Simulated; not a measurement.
# How long does r²SCAN take for TiRh3?

The system is a crystal of composition TiRh3. A relaxation of cell and atoms at the r²SCAN level (8 atoms, 4×4×4 k mesh) needed 49 s, on 1 thread of an Arm Neoverse V2. Every run below took under a minute.

Starting cell: 8 atoms, space group Pm-3n, edges of 4.851 Å, angles of 90°, 14.27 Å³ per atom. Relaxations of cell and atoms, run with an electronic-structure code. Settings: a 4×4×4 k mesh; no spin polarisation. Hardware for each run: 1 thread of an Arm Neoverse V2.
- PBE (plane waves to 420 eV with PAW): 23 s; relaxed volume 14.86 Å³/atom, no gap
- r²SCAN (plane waves to 500 eV with PAW): 49 s; relaxed volume 14.53 Å³/atom, no gap

No cost ratio is given, since the runs differ in settings.

The r²SCAN run was launched with `dft run input.yaml --threads 1 --pin off --max-ram 3072MiB --backend cpu --events-out ev --progress --plain --runs-dir out`.

Times are wall-clock times, each measured once on a host shared with other jobs, which makes it rough. The times of the program are those of a development build of December 2026. Results belong to these settings; their convergence is not shown here.
